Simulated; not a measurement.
# Timings for CH6OSiSn: HF and r²SCAN

CH6OSiSn (SMILES C.O=[Si]=[SnH2]) has 10 atoms, and is taken here as neutral and with spin multiplicity 1. A run at the r²SCAN-D4/def2-SVP level (102 basis functions) took 1.8 s, on 2 threads of an Arm Neoverse V2. Every run below took under ten seconds.

Neighbour distances: Sn–Si 2.91 Å, Si–O 1.51 Å, Sn–H 1.90 Å, C–H 1.08 Å. No bond of normal length joins CH4 and SnSiH2O, which come within 3.24 Å. Single points, run with an electronic-structure code. Each one ran with 2 threads of an Arm Neoverse V2.
- r²SCAN-D4 (def2-SVP, 102 functions; no search from other starts; core potential): 1.8 s; energy −620.50138 hartree
- HF (STO-3G, 52 functions): 0.40 s; energy −6363.50529 hartree

No ratio is drawn from the two times, since the runs differ in settings.

The r²SCAN-D4/def2-SVP run was launched with `dft run input.yaml --threads 2 --pin off --max-ram 4350MiB --events-out events.jsonl --progress --plain --runs-dir runs`.

Each time is the wall time of a single run on a shared host, where other jobs can slow it. The program was a development build of December 2026, and later builds may differ in speed. Unless noted, its times include a search for a lower state from other starts. The results hold for the settings shown, and need not be converged.
